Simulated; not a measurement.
# What HF and r²SCAN cost for LiAlSi2H3

LiAlSi2H3 has 7 atoms, and is taken here with a charge of −1 and with spin multiplicity 1. A run at the r²SCAN-D4/def2-SVPD level (108 basis functions) finished in 2.6 s, on 2 threads of an Arm Neoverse V1. Every run below took under ten seconds.

Neighbour distances: Si–Si 2.19 Å, Al–Si 2.43 Å, Li–Al 2.73 Å. No bond of normal length joins LiAlSi2, H, H and H, which come within 2.13 Å. Single points, run with an electronic-structure code. Each run used 2 threads of an Arm Neoverse V1.
- r²SCAN-D4 (def2-SVPD, 108 functions; no search from other starts): 2.6 s; energy −830.21701 hartree
- HF (STO-3G, 35 functions): 0.40 s; energy −818.74907 hartree

No ratio is drawn from the two times, since the runs differ in settings.

The r²SCAN-D4/def2-SVPD run was launched with `dft run input.yaml --threads 2 --pin off --max-ram 4350MiB --events-out events.jsonl --progress --plain --runs-dir runs`.

Each time is the wall time of a single run on a shared host, where other jobs can slow it. The times of the program are those of a development build of December 2026. Unless noted, its times include a search for a lower state from other starts. The results hold for the settings shown, and need not be converged.
